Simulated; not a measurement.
# How long does CCSD(T) take for CH6AlNSi?

CH6AlNSi has 10 atoms, and is taken here as neutral and with spin multiplicity 1. A run at the CCSD(T)/def2-SVP level (94 basis functions) finished in 6.6 s, on 2 threads of an Intel Xeon at 2.5 GHz (Skylake/Cascade Lake). Every run below took under a minute.

Neighbour distances include: Al–Si 2.60 Å, Si–N 1.76 Å, Si–C 1.89 Å, Al–N 1.80 Å. Single points, run with an electronic-structure code. Each run used 2 threads of an Intel Xeon at 2.5 GHz (Skylake/Cascade Lake).
- PBE0 (def2-TZVPD, 214 functions; also forces): 14 s; energy −628.14432 hartree, HOMO–LUMO gap 6.73 eV, dipole 0.83 D
- MP2 (def2-TZVPP, 230 functions; 12 frozen orbitals): 8.4 s; energy −627.35469 hartree, correlation energy −0.58359 hartree
- CCSD(T) (def2-SVP, 94 functions; 12 frozen orbitals): 6.6 s; energy −626.99920 hartree, correlation energy −0.53004 hartree

No ratio to PBE0/def2-TZVPD is drawn for MP2/def2-TZVPP or CCSD(T)/def2-SVP, since the runs differ in settings.

Another geometry was used too. Neighbour distances include: Al–Si 2.62 Å, Si–N 1.76 Å, Si–C 1.93 Å, Al–N 1.81 Å. Single point, run with an electronic-structure code. Settings: def2-SVP (94 functions); no search from other starts. r²SCAN-D4 took 2.8 s on 2 threads of an Intel Xeon at 2.5 GHz (Skylake/Cascade Lake). Result: energy −628.08567 hartree, HOMO–LUMO gap 5.23 eV.

The CCSD(T)/def2-SVP run was launched with `dft run input.yaml --threads 2 --pin off --max-ram 4350MiB --events-out events.jsonl --progress --plain --runs-dir runs`.

Times are wall-clock times, each measured once on a shared host, where other jobs can slow it. The times of the program are those of a development build of December 2026. Unless noted, its times include a search for a lower state from other starts. The results hold for the settings shown, and need not be converged.
